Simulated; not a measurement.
# The cost of calculations on C4H3NS

C4H3NS (SMILES N#CC=CC=S) has 9 atoms, and is taken here as neutral and with spin multiplicity 3, which need not be its ground state. A run at the PBE0/def2-TZVPD level (258 basis functions) took 11 s, on 2 threads of an Intel Xeon 6975P-C (Granite Rapids). Every run below took under a minute.

Neighbour distances: C–S 1.62 Å, C–N 1.16 Å, C–C 1.35 to 1.45 Å, C–H 1.09 to 1.10 Å. Single point, computed with an electronic-structure code. Settings: def2-TZVPD (258 functions); unrestricted. PBE0 took 11 s on 2 threads of an Intel Xeon 6975P-C (Granite Rapids). Result: energy −606.76134 hartree.

Another geometry was used too. Neighbour distances: C–S 1.63 Å, C–N 1.15 Å, C–C 1.35 to 1.43 Å, C–H 1.08 to 1.09 Å. Single point, run with an electronic-structure code. Settings: def2-SVP (103 functions); unrestricted; no search from other starts. r²SCAN-D4 took 1.7 s on 2 threads of an Intel Xeon 6975P-C (Granite Rapids). Result: energy −606.63503 hartree.

The PBE0/def2-TZVPD run was launched with `dft run input.yaml --threads 2 --pin off --max-ram 4350MiB --events-out events.jsonl --progress --plain --runs-dir runs`.

Each time is the wall time of a single run on a host shared with other jobs, which makes it rough. The times of the program are those of a development build of December 2026. Unless noted, its times include a search for a lower state from other starts. The results hold for the settings shown, and need not be converged.
